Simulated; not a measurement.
# How long does CCSD(T) take for C3H7AlS?

C3H7AlS has 12 atoms, and is taken here as neutral and with spin multiplicity 1. A run at the CCSD(T)/def2-TZVPP level (275 basis functions) finished in 2.2 min, on 4 threads of an Arm Neoverse V2.

Neighbour distances include: Al–S 2.25 Å, C–S 1.76 Å, Al–C 1.95 to 2.33 Å, C–C 1.35 Å. Single points, run with an electronic-structure code. Each run used 4 threads of an Arm Neoverse V2.

| Method | Basis | Energy (hartree) | Correlation energy (hartree) | HOMO–LUMO gap (eV) | Dipole (D) | Wall time | Notes |
| --- | --- | --- | --- | --- | --- | --- | --- |
| PBE-D4 | def2-TZVPP (275 functions) | −758.76530 | – | 3.49 | 1.98 | 2.4 s | also forces |
| r²SCAN-D4 | def2-TZVPP (275 functions) | −759.10686 | – | 3.89 | 2.07 | 4.6 s | also forces |
| PBE0-D4 | def2-TZVPP (275 functions) | −758.83816 | – | 5.57 | – | 2.9 s |  |
| ωB97M-V | def2-TZVPP (275 functions) | −759.12714 | – | 9.76 | 2.10 | 11 s | also forces |
| ωB97X-V | def2-TZVPP (275 functions) | −759.09535 | – | 10.02 | – | 8.0 s |  |
| B2PLYP | def2-TZVPP (275 functions) | −758.87243 | – | – | – | 5.5 s | 13 frozen orbitals |
| MP2 | def2-QZVPP (521 functions) | −758.04417 | −0.81847 | – | – | 20 s | 13 frozen orbitals |
| CCSD(T) | def2-TZVPP (275 functions) | −758.05664 | −0.85452 | – | – | 2.2 min | 13 frozen orbitals |

On like hardware and at like settings, r²SCAN-D4/def2-TZVPP took about 1.9 times as long as PBE-D4/def2-TZVPP, and ωB97M-V/def2-TZVPP about 4.7 times. No ratio to PBE-D4/def2-TZVPP is drawn for the other higher levels, since the runs differ in settings.

The CCSD(T)/def2-TZVPP run was launched with `dft run in.yaml --threads 4 --pin off --events-out ev --progress --plain --max-ram 10444MiB`.

Times are wall-clock times, each measured once on a shared host, where other jobs can slow it. The program was a development build of December 2026, and later builds may differ in speed. Unless noted, its times include a search for a lower state from other starts. Results belong to these settings; their convergence is not shown here.
